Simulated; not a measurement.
C6H9ClGe at 3 levels of theory: results, times and hardware

C6H9ClGe has 17 atoms, and is taken here as neutral and with spin multiplicity 3, which need not be its ground state. A run at the PBE0-D4/def2-TZVP level (325 basis functions) finished in 45 s, on 4 threads of an Intel Xeon at 2.5 GHz. Every run below took under a minute.

Neighbour distances: Ge–Cl 2.20 Å, Ge–C 1.95 Å, C–C 1.34 Å, C–H 1.10 Å. Single points, computed with an electronic-structure code. Settings: def2-TZVP (325 functions); unrestricted; no search from other starts. Hardware for each run: 4 threads of an Intel Xeon at 2.5 GHz.

Method     Energy (hartree)  Wall time  Notes
PBE-D4     −2770.36874       18 s       started from an earlier run
r²SCAN-D4  −2771.00740       38 s       started from an earlier run
PBE0-D4    −2770.49116       45 s

No ratio to PBE-D4 is drawn for r²SCAN-D4 or PBE0-D4, because of different settings or a start from an earlier run.

The PBE0-D4 run was launched with:
    dft run in.yaml --threads 4 --pin off --events-out ev --progress --plain --max-ram 4787MiB

Times are wall-clock times, each measured once on a shared host, where other jobs can slow it. The program was a development build of December 2026, and later builds may differ in speed. The results hold for the settings shown, and need not be converged.
